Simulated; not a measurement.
# Timings for CH3OSn: r²SCAN, CCSD(T) and more

CH3OSn (SMILES [O-][CH]=[SnH2]) has 6 atoms, and is taken here with a charge of −1 and with spin multiplicity 1. A run at the CCSD(T)/def2-SVPD level (99 basis functions) finished in 30 s, on 1 thread of an Intel Xeon at 2.5 GHz (Skylake/Cascade Lake). Every run below took under a minute.

Neighbour distances: Sn–C 2.28 Å, C–O 1.22 Å, Sn–H 1.80 to 1.81 Å, C–H 1.15 Å. Single points, computed with an electronic-structure code. Settings: core potential. Each one ran with 1 thread of an Intel Xeon at 2.5 GHz (Skylake/Cascade Lake).
- MP2 (def2-TZVPPD, 184 functions; 6 frozen orbitals): 15 s; energy −328.58723 hartree, correlation energy −0.73615 hartree
- CCSD(T) (def2-SVPD, 99 functions; 6 frozen orbitals): 30 s; energy −328.21892 hartree, correlation energy −0.50736 hartree

No cost ratio is given, since the runs differ in settings.

Another geometry was used too. Neighbour distances: Sn–C 2.28 Å, C–O 1.22 Å, Sn–H 1.86 Å, C–H 1.13 Å. Single point, run with an electronic-structure code. Settings: def2-SVPD (99 functions); no search from other starts; core potential. r²SCAN-D4 took 4.2 s on 1 thread of an Intel Xeon at 2.5 GHz (Skylake/Cascade Lake). Result: energy −329.36238 hartree.

The CCSD(T)/def2-SVPD run was launched with `dft run input.yaml --threads 1 --pin off --max-ram 2610MiB --events-out events.jsonl --progress --plain --runs-dir runs`.

Each time is the wall time of a single run on a shared host, where other jobs can slow it. The times of the program are those of a development build of December 2026. Unless noted, its times include a search for a lower state from other starts. Results belong to these settings; their convergence is not shown here.
